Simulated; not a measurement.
# What PBE and PBE0 cost for MnO3F

MnO3F has 5 atoms, and is taken here as neutral and with spin multiplicity 3, which need not be its ground state. A run at the PBE0-D4/def2-TZVP level (169 basis functions) took 15 s, on 4 threads of an Arm Neoverse V1. Every run below took under a minute.

Neighbour distances: Mn–F 1.70 Å, Mn–O 1.55 Å. Single points, run with an electronic-structure code. Settings: def2-TZVP (169 functions); unrestricted; no search from other starts. Each run used 4 threads of an Arm Neoverse V1.
- PBE-D4 (started from an earlier run): 7.5 s; energy −1476.09545 hartree
- r²SCAN-D4 (started from an earlier run): 20 s; energy −1476.44334 hartree
- PBE0-D4: 15 s; energy −1475.97670 hartree

No ratio to PBE-D4 is drawn for r²SCAN-D4 or PBE0-D4, because of different settings or a start from an earlier run.

The PBE0-D4 run was launched with `dft run in.yaml --threads 4 --pin off --events-out ev --progress --plain --max-ram 3916MiB`.

Each time is the wall time of a single run on a shared host, where other jobs can slow it. The program was a development build of December 2026, and later builds may differ in speed. The results hold for the settings shown, and need not be converged.
